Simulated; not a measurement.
# What PBE and r²SCAN cost for LiMg2Rh

The system is a crystal of composition LiMg2Rh. A relaxation of cell and atoms at the r²SCAN level (4 atoms, 12×12×12 k mesh) finished in 47 s, on 1 thread of an Arm Neoverse V1. Every run below took under a minute.

Starting cell: 4 atoms, space group Fm-3m, edges of 4.479 Å, angles of 60°, 15.89 Å³ per atom. Relaxations of cell and atoms, computed with an electronic-structure code. Settings: a 12×12×12 k mesh; no spin polarisation. Each one ran with 1 thread of an Arm Neoverse V1.
- PBE (plane waves to 420 eV with PAW): 25 s; relaxed volume 16.30 Å³/atom, no gap
- r²SCAN (plane waves to 500 eV with PAW): 47 s; relaxed volume 15.95 Å³/atom, no gap

No ratio is drawn from the two times, since the runs differ in settings.

The r²SCAN run was launched with `dft run input.yaml --threads 1 --pin off --max-ram 2560MiB --backend cpu --events-out ev --progress --plain --runs-dir out`.

Each time is the wall time of a single run on a host shared with other jobs, which makes it rough. The times of the program are those of a development build of December 2026. The results hold for the settings shown, and need not be converged.
